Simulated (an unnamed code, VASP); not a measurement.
# Zn34GaO36 at 3 levels of theory: results, times and hardware

The system is a supercell of composition Zn34GaO36 with a charge of −1 per cell. A run at the HSE06 level (71 atoms, 1×1×1 k mesh) needed 2.7 min in the unnamed code, on 8 threads of an Intel Xeon Platinum 8259CL (Cascade Lake).

Cell: 71 atoms, edges of 9.840, 9.840 and 10.588 Å, angles of 90°, 90° and 120°, 12.50 Å³ per atom. Single points with forces, run with the unnamed code. Settings: no spin polarisation. Each one ran with 8 threads of an Intel Xeon Platinum 8259CL (Cascade Lake).
- PBE (plane waves to 420 eV with PAW (an earlier set); 1×1×1 shifted mesh): 14 s; gap 1.95 eV, largest force 0.146 eV/Å
- r²SCAN (plane waves to 500 eV with PAW (an earlier set); 1×1×1 mesh): 13 s; gap 0.90 eV, largest force 0.286 eV/Å
- HSE06 (plane waves to 420 eV with PAW (an earlier set); 1×1×1 mesh): 2.7 min; gap 2.15 eV, largest force 0.379 eV/Å

No ratio to PBE is drawn for r²SCAN or HSE06, since the runs differ in settings.

The cell is the same as above. Single points with forces and stress, run with VASP 6.6.1. Settings: a 1×1×1 k mesh; no spin polarisation.
- PBE (plane waves to 520 eV with PAW (Ga_d, O, Zn); also fields on a grid), with 1 MPI rank on an AMD EPYC (Zen 5): largest force 0.065 eV/Å
- r²SCAN (plane waves to 580 eV with PAW (Ga_d, O, Zn)), on one NVIDIA H100 GPU and 1 MPI rank on an AMD EPYC 7R13 (Zen 3): largest force 0.195 eV/Å

Another structure of this composition, at the start: 71 atoms, edges of 9.706, 9.706 and 10.423 Å, angles of 90°, 90° and 120°, 11.98 Å³ per atom. Relaxation of the atoms, computed with the unnamed code. Settings: plane waves to 500 eV with PAW; a 1×1×1 k mesh; no spin polarisation. r²SCAN took 45 s on 8 threads of an AMD EPYC 9R45 (Zen 5). Result: gap 0.90 eV.

The HSE06 run was launched with `dft run input.yaml --threads 8 --pin off --max-ram 19783MiB --backend cpu --events-out ev --progress --plain --runs-dir out`.

Times are wall-clock times, each measured once on a shared host, where other jobs can slow it. The times of the unnamed code are those of a development build of December 2026. Gaps lie between the cell's highest filled and lowest empty level on the k mesh. The 1×1×1 mesh is coarse, and a denser one would cost more. Results belong to these settings; their convergence is not shown here.
